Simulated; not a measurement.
How long does PBE0 take for Al2B4?

Al2B4 has 6 atoms, and is taken here as neutral and with spin multiplicity 3, which need not be its ground state. A run at the PBE0-D4/def2-TZVP level (198 basis functions) took 12 s, on 4 threads of an Arm Neoverse V2.

Neighbour distances: Al–B 2.11 to 2.39 Å, B–B 1.57 to 1.74 Å. Single points, run with an electronic-structure code. Settings: def2-TZVP (198 functions); unrestricted; no search from other starts. Hardware for each run: 4 threads of an Arm Neoverse V2.

Method     Energy (hartree)  Wall time  Notes
PBE-D4     −583.66807        3.5 s      started from an earlier run
r²SCAN-D4  −583.95956        29 s       started from an earlier run
PBE0-D4    −583.71629        12 s

No ratio to PBE-D4 is drawn for r²SCAN-D4 or PBE0-D4, because of different settings or a start from an earlier run.

The PBE0-D4 run was launched with:
    dft run in.yaml --threads 4 --pin off --events-out ev --progress --plain --max-ram 4787MiB

Times are wall-clock times, each measured once on a shared host, where other jobs can slow it. The program was a development build of December 2026, and later builds may differ in speed. The results hold for the settings shown, and need not be converged.
